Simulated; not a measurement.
# How long does PBE0 take for CH3ClOS2W?

CH3ClOS2W (SMILES C[O][W](=[S])(=[S])[Cl]) has 9 atoms, and is taken here as neutral and with spin multiplicity 3, which need not be its ground state. A run at the PBE0/def2-SVPD level (183 basis functions) needed 46 s, on 2 threads of an Arm Neoverse V2. Every run below took under a minute.

Neighbour distances include: W–Cl 2.27 Å, W–S 2.13 Å, W–O 1.83 Å, C–O 1.40 Å. Single point, computed with an electronic-structure code. Settings: def2-SVPD (183 functions); unrestricted; core potential. PBE0 took 46 s on 2 threads of an Arm Neoverse V2. Result: energy −1437.88883 hartree.

Another geometry was used too. Neighbour distances include: W–Cl 2.16 Å, W–S 2.29 Å, W–O 1.76 Å, C–O 1.38 Å. Single point, run with an electronic-structure code. Settings: def2-SVP (129 functions); unrestricted; no search from other starts; core potential. r²SCAN-D4 took 9.3 s on 2 threads of an Arm Neoverse V2. Result: energy −1438.31804 hartree.

The PBE0/def2-SVPD run was launched with `dft run input.yaml --threads 2 --pin off --max-ram 6090MiB --events-out events.jsonl --progress --plain --runs-dir runs`.

Times are wall-clock times, each measured once on a shared host, where other jobs can slow it. The times of the program are those of a development build of December 2026. Unless noted, its times include a search for a lower state from other starts. Results belong to these settings; their convergence is not shown here.
